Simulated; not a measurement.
# The cost of calculations on GaAlH3O3Cl3

GaAlH3O3Cl3 has 11 atoms, and is taken here as neutral and with spin multiplicity 1. A run at the CCSD(T)/def2-TZVPP level needed 9.6 s, on one NVIDIA H100 GPU and 2 threads of an AMD EPYC 7R13 (Zen 3).

Neighbour distances include: Ga–Cl 2.13 to 2.32 Å, Ga–O 1.92 Å, Al–Cl 2.34 Å, Al–O 1.69 to 1.84 Å. Single points, computed with an electronic-structure code. Settings: def2-TZVPP.

| Method | Energy (hartree) | Dipole (D) | Wall time | Hardware | Notes |
| --- | --- | --- | --- | --- | --- |
| LDA | −3765.78398 | 1.72 | 2.7 s | 8 threads, Intel Xeon Platinum 8559C (Emerald Rapids) | also forces |
| PBE-D4 | −3774.70128 | 1.71 | 2.9 s | 8 threads, Intel Xeon Platinum 8559C (Emerald Rapids) | also forces |
| B97M-V | −3775.07095 | 1.72 | 7.2 s | 8 threads, Intel Xeon Platinum 8559C (Emerald Rapids) | also forces |
| r²SCAN-D4 | −3775.70243 | 1.76 | 4.3 s | 8 threads, Intel Xeon Platinum 8559C (Emerald Rapids) | also forces |
| B3LYP-D4 | −3776.05858 | 1.69 | 6.8 s | 8 threads, Intel Xeon Platinum 8559C (Emerald Rapids) | also forces |
| PBE0-D4 | −3774.87617 | 1.72 | 6.3 s | 8 threads, Intel Xeon Platinum 8559C (Emerald Rapids) | also forces |
| ωB97M-V | −3775.68719 | 1.70 | 11 s | 8 threads, Intel Xeon Platinum 8559C (Emerald Rapids) | also forces |
| B2PLYP | −3774.92155 | – | 7.0 s | 8 threads, Intel Xeon Platinum 8559C (Emerald Rapids) |  |
| MP2 | −3772.16522 | – | 6.2 s | 8 threads, Intel Xeon Platinum 8559C (Emerald Rapids) |  |
| CCSD(T) | −3772.11960 | – | 9.6 s | 1 × NVIDIA H100 + 2 threads, AMD EPYC 7R13 (Zen 3) |  |

On like hardware and at like settings, r²SCAN-D4 took about 1.5 times as long as PBE-D4, and ωB97M-V about 3.9 times. No ratio to PBE-D4 is drawn for B2PLYP, MP2 or CCSD(T), since the runs differ in hardware or settings.

The MP2 run was launched with `dft run input.yaml --threads 8 --pin off --max-ram 18432MiB --backend cpu --events-out ev --progress --plain --runs-dir out`.

Each time is the wall time of a single run on a shared host, where other jobs can slow it. Other jobs may have used the GPU too. The program was a development build of December 2026, and later builds may differ in speed. Unless noted, its times include a search for a lower state from other starts. The results hold for the settings shown, and need not be converged.
